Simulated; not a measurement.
# ZrH3SOCl3: results and run times by method

ZrH3SOCl3 has 9 atoms, and is taken here as neutral and with spin multiplicity 1. A geometry optimisation at the PBE0-D4/def2-SVP level (132 basis functions) needed 67 s, on 4 threads of an Arm Neoverse V1. Every run below took under five minutes.

Neighbour distances at the start: Zr–Cl 2.33 to 2.34 Å, Zr–O 2.01 Å, S–H 1.35 to 1.38 Å, O–H 0.96 Å. No bond of normal length joins ZrHOCl3 and H2S, which come within 2.21 Å. Geometry optimisation, run with an electronic-structure code. Settings: def2-SVP (132 functions); core potential. PBE0-D4 took 67 s on 4 threads of an Arm Neoverse V1. Result: energy −1901.90413 hartree, dipole 5.67 D.

Neighbour distances at the start: Zr–Cl 2.37 to 2.49 Å, Zr–O 1.90 Å, S–H 1.36 to 1.39 Å, O–H 0.97 Å. No bond of normal length joins ZrHOCl3 and H2S, which come within 2.57 Å. Geometry optimisation, run with an electronic-structure code. Settings: def2-SVP (132 functions); core potential. BLYP took 50 s on 4 threads of an Arm Neoverse V1. Result: energy −1902.51368 hartree, dipole 1.06 D.

The PBE0-D4 run was launched with `dft run input.yaml --threads 4 --pin off --max-ram 5120MiB --backend cpu --events-out ev --progress --plain --runs-dir out`.

Each time is the wall time of a single run on a host shared with other jobs, which makes it rough. The program was a development build of December 2026, and later builds may differ in speed. Unless noted, its times include a search for a lower state from other starts. Results belong to these settings; their convergence is not shown here.
